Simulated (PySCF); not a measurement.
# Timings for C5H8BBrO2: CAM-B3LYP and PBE0

C5H8BBrO2 has 17 atoms, and is taken here as neutral and with spin multiplicity 1. An NMR calculation at the PBE0/pcSseg-1 level (217 basis functions) took 67 s in PySCF, on 1 thread of an Arm Neoverse N1. Every run below took under five minutes.

Neighbour distances include: C–Br 1.93 Å, B–O 1.36 Å, C–C 1.53 to 1.84 Å, B–C 1.57 Å. NMR calculations, computed with PySCF 2.14.0 (with in-house routines). Settings: pcSseg-1 (217 functions); density fitting. Each run used 1 thread of an Arm Neoverse N1.
- CAM-B3LYP: 96 s; mean C shielding 129.9 ppm, mean H shielding 29.19 ppm, HOMO–LUMO gap 9.93 eV
- PBE0 (continuum solvent, water): 67 s; mean C shielding 131.0 ppm, mean H shielding 28.56 ppm, HOMO–LUMO gap 8.47 eV

No cost ratio is given, since the runs differ in settings.

Times are wall-clock times, each measured once on a shared host, where other jobs can slow it. The results hold for the settings shown, and need not be converged.
